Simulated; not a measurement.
# How long does r²SCAN take for ZnBSnH3O?

ZnBSnH3O has 7 atoms, and is taken here as neutral and with spin multiplicity 1. A run at the r²SCAN-D4/def2-SVP level (100 basis functions) took 2.2 s, on 2 threads of an Arm Neoverse V1.

Neighbour distances: Zn–Sn 2.78 Å, B–O 1.19 Å, B–H 1.14 Å. No bond of normal length joins BHO, ZnSn, H and H, which come within 2.19 Å. Single points, run with an electronic-structure code. Each run used 2 threads of an Arm Neoverse V1.
- r²SCAN-D4 (def2-SVP, 100 functions; no search from other starts; core potential): 2.2 s; energy −2095.15606 hartree
- HF (STO-3G, 58 functions): 4.5 s; energy −7820.28329 hartree

No cost ratio is given, since the runs differ in settings.

The r²SCAN-D4/def2-SVP run was launched with `dft run input.yaml --threads 2 --pin off --max-ram 4350MiB --events-out events.jsonl --progress --plain --runs-dir runs`.

Times are wall-clock times, each measured once on a host shared with other jobs, which makes it rough. The times of the program are those of a development build of December 2026. Unless noted, its times include a search for a lower state from other starts. Results belong to these settings; their convergence is not shown here.
